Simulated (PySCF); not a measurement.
# Timings for C6H14B2O2: KT3 and PBE0

C6H14B2O2 (SMILES CB1CCCCC1B(O)O) has 24 atoms, and is taken here as neutral and with spin multiplicity 1. An NMR calculation at the PBE0/6-31G* level (168 basis functions) needed 26 s in PySCF, on 1 thread of an Arm Neoverse V2.

Neighbour distances include: B–O 1.35 Å, C–C 1.53 to 1.54 Å, B–C 1.57 to 1.63 Å, O–H 0.96 Å. NMR calculations, run with PySCF 2.14.0 (with in-house routines). Settings: 6-31G* (168 functions); density fitting. Hardware for each run: 1 thread of an Arm Neoverse V2.
- KT3: 42 s; mean C shielding 165.7 ppm, mean H shielding 30.67 ppm, HOMO–LUMO gap 5.07 eV
- PBE0: 26 s; mean C shielding 169.4 ppm, mean H shielding 30.52 ppm, HOMO–LUMO gap 7.23 eV

At the same numerical settings on the same kind of machine, PBE0 took about 0.63 times as long as KT3. A ratio under one can come from fewer iterations or a quieter host.

Each time is the wall time of a single run on a host shared with other jobs, which makes it rough. Results belong to these settings; their convergence is not shown here.
